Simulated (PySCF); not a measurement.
# What KT3 and PBE0 cost for C6H6O2

C6H6O2 (SMILES Cc1ccc(=O)oc1) has 14 atoms, and is taken here as neutral and with spin multiplicity 1. A run at the PBE0/def2-SVP level (142 basis functions) needed 7.7 s in PySCF, on 1 thread of an Arm Neoverse V1. Every run below took under a minute.

Neighbour distances: C–O 1.20 to 1.38 Å, C–C 1.35 to 1.49 Å, C–H 1.08 to 1.09 Å. Single point, computed with PySCF 2.14.0 (with in-house routines). Settings: def2-SVP (142 functions); density fitting. PBE0 took 7.7 s on 1 thread of an Arm Neoverse V1. Result: energy −381.97350 hartree, HOMO–LUMO gap 5.12 eV, dipole 5.07 D.

The geometry is the same as above. NMR calculation, computed with PySCF 2.14.0 (with in-house routines). Settings: pcSseg-1 (166 functions); density fitting. KT3 took 32 s on 1 thread of an Arm Neoverse V1. Result: mean C shielding 72.0 ppm, mean H shielding 27.37 ppm, HOMO–LUMO gap 3.28 eV.

Times are wall-clock times, each measured once on a shared host, where other jobs can slow it. Results belong to these settings; their convergence is not shown here.
